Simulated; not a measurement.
# What HF and r²SCAN cost for GePNHF2

GePNHF2 (SMILES F[P]1(F)=[Ge][NH]1) has 6 atoms, and is taken here as neutral and with spin multiplicity 2. A run at the r²SCAN-D4/def2-SVP level (97 basis functions) finished in 1.7 s, on 2 threads of an Intel Xeon 6975P-C (Granite Rapids).

Neighbour distances include: Ge–P 2.71 Å, Ge–N 1.83 Å, P–F 1.65 to 1.66 Å, P–N 1.67 Å. Single points, run with an electronic-structure code. Settings: unrestricted. Each run used 2 threads of an Intel Xeon 6975P-C (Granite Rapids).

| Method | Basis | Energy (hartree) | Wall time | Notes |
| --- | --- | --- | --- | --- |
| r²SCAN-D4 | def2-SVP (97 functions) | −2672.72014 | 1.7 s | no search from other starts |
| HF | STO-3G (43 functions) | −2639.01615 | 0.50 s |  |

No ratio is drawn from the two times, since the runs differ in settings.

The r²SCAN-D4/def2-SVP run was launched with `dft run input.yaml --threads 2 --pin off --max-ram 4350MiB --events-out events.jsonl --progress --plain --runs-dir runs`.

Each time is the wall time of a single run on a shared host, where other jobs can slow it. The program was a development build of December 2026, and later builds may differ in speed. Unless noted, its times include a search for a lower state from other starts. The results hold for the settings shown, and need not be converged.
